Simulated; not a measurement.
# The cost of calculations on C3H7ClSi

C3H7ClSi (SMILES C=CC[SiH2]Cl) has 12 atoms, and is taken here as neutral and with spin multiplicity 1. A run at the CCSD(T)/def2-TZVPP level (275 basis functions) needed 47 s, on 4 threads of an Intel Xeon 6975P-C (Granite Rapids). Every run below took under a minute.

Neighbour distances include: Si–Cl 2.06 Å, Si–C 1.87 Å, C–C 1.33 to 1.49 Å, Si–H 1.48 Å. Single points, run with an electronic-structure code. Each one ran with 4 threads of an Intel Xeon 6975P-C (Granite Rapids).

| Method | Basis | Energy (hartree) | Correlation energy (hartree) | HOMO–LUMO gap (eV) | Dipole (D) | Wall time | Notes |
| --- | --- | --- | --- | --- | --- | --- | --- |
| LDA | def2-TZVPP (275 functions) | −864.54417 | – | 4.97 | – | 0.90 s |  |
| BLYP-D4 | def2-TZVPP (275 functions) | −868.27026 | – | 5.04 | – | 1.2 s |  |
| B97M-V | def2-TZVPP (275 functions) | −868.13523 | – | 5.55 | – | 4.2 s |  |
| r²SCAN-D4 | def2-TZVPP (275 functions) | −868.19365 | – | 5.49 | 1.52 | 2.5 s | also forces |
| CAM-B3LYP-D4 | def2-TZVPP (275 functions) | −868.28087 | – | 9.56 | – | 2.2 s |  |
| HSE06-D4 | def2-TZVPP (275 functions) | −867.88689 | – | 6.34 | – | 2.1 s |  |
| PBE0-D4 | def2-TZVPP (275 functions) | −867.90923 | – | 7.12 | – | 1.9 s |  |
| B2PLYP | def2-TZVPP (275 functions) | −867.95960 | – | – | – | 3.4 s | 13 frozen orbitals |
| MP2 | def2-QZVPP (521 functions) | −867.11614 | −0.87122 | – | – | 15 s | 13 frozen orbitals |
| RPA@PBE | def2-TZVPP (275 functions) | −867.54373 | −1.38190 | – | – | 3.3 s | 13 frozen orbitals |
| CCSD(T) | def2-TZVPP (275 functions) | −867.12478 | −0.90704 | – | – | 47 s | 13 frozen orbitals |

At the same numerical settings on the same kind of machine, B2PLYP/def2-TZVPP took about 2.7 times as long as BLYP-D4/def2-TZVPP, RPA@PBE/def2-TZVPP about 2.6 times and CCSD(T)/def2-TZVPP about 38 times. No ratio to BLYP-D4/def2-TZVPP is drawn for r²SCAN-D4/def2-TZVPP or MP2/def2-QZVPP, since the runs differ in settings.

The CCSD(T)/def2-TZVPP run was launched with `dft run in.yaml --threads 4 --pin off --events-out ev --progress --plain --max-ram 10444MiB`.

Times are wall-clock times, each measured once on a host shared with other jobs, which makes it rough. The times of the program are those of a development build of December 2026. Unless noted, its times include a search for a lower state from other starts. The results hold for the settings shown, and need not be converged.
